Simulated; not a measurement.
# How long does r²SCAN take for WTe?

The system is a crystal of composition WTe. A run at the r²SCAN level (4 atoms, 12×12×8 k mesh) finished in 69 s, on 1 thread of an Intel Xeon at 2.5 GHz (Skylake/Cascade Lake). Every run below took under five minutes.

Cell: 4 atoms, space group P6_3/mmc, edges of 4.354, 4.354 and 5.136 Å, angles of 90°, 90° and 120°, 21.08 Å³ per atom. Single points with forces and stress, run with an electronic-structure code. Settings: a 12×12×8 k mesh.

| Method | Basis | Gap (eV) | Pressure (GPa) | Wall time | Hardware | Notes |
| --- | --- | --- | --- | --- | --- | --- |
| PBEsol | PAW, 420 eV | none | 0.0 | 1.8 min | 1 thread, Intel Xeon at 2.7 GHz | spin-polarised; also populations |
| r²SCAN | PAW, 500 eV | none | 3.4 | 69 s | 1 thread, Intel Xeon at 2.5 GHz (Skylake/Cascade Lake) | no spin polarisation |

No ratio is drawn from the two times, since the runs differ in hardware and settings.

The r²SCAN run was launched with `dft run input.yaml --threads 1 --pin off --max-ram 2560MiB --backend cpu --events-out ev --progress --plain --runs-dir out`.

Each time is the wall time of a single run on a host shared with other jobs, which makes it rough. The times of the program are those of a development build of December 2026. Some runs may not have reached the lowest state. The results hold for the settings shown, and need not be converged.
